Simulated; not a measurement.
# C8H18AlN at 3 levels of theory: results, times and hardware

C8H18AlN has 28 atoms, and is taken here as neutral and with spin multiplicity 3, which need not be its ground state. A run at the PBE0-D4/def2-TZVP level (424 basis functions) took 1.7 min, on 6 threads of an Arm Neoverse V2.

Neighbour distances: Al–C 1.99 to 2.13 Å, C–N 1.16 to 1.41 Å, C–C 1.53 Å, C–H 1.10 to 1.11 Å. Single points, computed with an electronic-structure code. Settings: def2-TZVP (424 functions); unrestricted; no search from other starts. Hardware for each run: 6 threads of an Arm Neoverse V2.

| Method | Energy (hartree) | Wall time | Notes |
| --- | --- | --- | --- |
| PBE-D4 | −612.19669 | 27 s | started from an earlier run |
| r²SCAN-D4 | −612.57049 | 57 s | started from an earlier run |
| PBE0-D4 | −612.25862 | 1.7 min |  |

No ratio to PBE-D4 is drawn for r²SCAN-D4 or PBE0-D4, because of different settings or a start from an earlier run.

The PBE0-D4 run was launched with `dft run in.yaml --threads 6 --pin off --events-out ev --progress --plain --max-ram 7833MiB`.

Each time is the wall time of a single run on a host shared with other jobs, which makes it rough. The program was a development build of December 2026, and later builds may differ in speed. Results belong to these settings; their convergence is not shown here.
